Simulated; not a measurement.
# The cost of calculations on Si24SbO47

The system is a supercell of composition Si24SbO47. A run at the HSE06 level (72 atoms, 1×1×1 shifted k mesh) needed 8.2 min, on 7 threads of an Arm Neoverse V2. Every run below took under ten minutes.

Starting cell: 72 atoms, edges of 9.902, 9.902 and 10.886 Å, angles of 90°, 90° and 120°, 12.84 Å³ per atom. Relaxation of the atoms, computed with an electronic-structure code. Further output: populations. Settings: plane waves to 420 eV with PAW; a 1×1×1 shifted k mesh; spin-polarised; symmetry off. PBEsol took 4.2 min on 7 threads of an Arm Neoverse V2. Result: gap 0.89 eV, net moment 1.00 μB.

Cell: 72 atoms, edges of 9.902, 9.902 and 10.886 Å, angles of 90°, 90° and 120°, 12.84 Å³ per atom. Its atoms' positions may differ from those above. Single point with forces, populations and analysis of states, computed with an electronic-structure code. Settings: plane waves to 420 eV with PAW; a 1×1×1 shifted k mesh; spin-polarised; symmetry off. HSE06 took 8.2 min on 7 threads of an Arm Neoverse V2. Result: gap 2.11 eV, largest force 0.372 eV/Å, net moment 1.00 μB.

Each time is the wall time of a single run on a shared host, where other jobs can slow it. The program was a development build of December 2026, and later builds may differ in speed. With spin, its times can include a search for a lower state. Gaps lie between the cell's highest filled and lowest empty level on the k mesh. The 1×1×1 mesh is coarse, and a denser one would cost more. Results belong to these settings; their convergence is not shown here.
